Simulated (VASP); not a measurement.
# HoTe: results and run times by method

The system is a crystal of composition HoTe. A run at the r²SCAN+U level (2 atoms, 5×5×5 k mesh) needed 3.3 min in VASP, with 1 MPI rank on an AMD EPYC 7R13 (Zen 3).

Cell: 2 atoms, space group Fm-3m, edges of 4.294 Å, angles of 60°, 27.98 Å³ per atom. Single points, computed with VASP 6.6.1. Settings: a 5×5×5 k mesh.

| Method | Basis | Gap (eV) | Pressure (GPa) | Net moment (μB) | Wall time | Hardware | Notes |
| --- | --- | --- | --- | --- | --- | --- | --- |
| PBE+U | PAW (Ho, Te), 600 eV | none | 9.3 | 3.10 | 9.0 min | 1 MPI rank, Intel Xeon Platinum 8375C (Ice Lake) | U = 6 eV on Ho; spin-polarised; also populations and fields on a grid |
| PBEsol+U | PAW (Ho, Te), 520 eV | none | 3.7 | – | 15 s | 1 MPI rank, Intel Xeon 6975P-C (Granite Rapids) | U = 4 eV on Ho; no spin polarisation |
| r²SCAN+U | PAW (Ho, Te), 800 eV | none | 5.9 | – | 3.3 min | 1 MPI rank, AMD EPYC 7R13 (Zen 3) | U = 6 eV on Ho; no spin polarisation; also fields on a grid |

No ratio to PBE+U is drawn for r²SCAN+U, since the runs differ in hardware and settings. The time of r²SCAN+U includes a first step with PBE, which took 50 s. A busy host probably lengthened the run of r²SCAN+U.

Each step of the r²SCAN+U run was launched with `mpirun -np 1 vasp_std > vasp.out`.

Times are wall-clock times, each measured once on a shared host, where other jobs can slow it. Some runs may not have reached the lowest state. The results hold for the settings shown, and need not be converged.
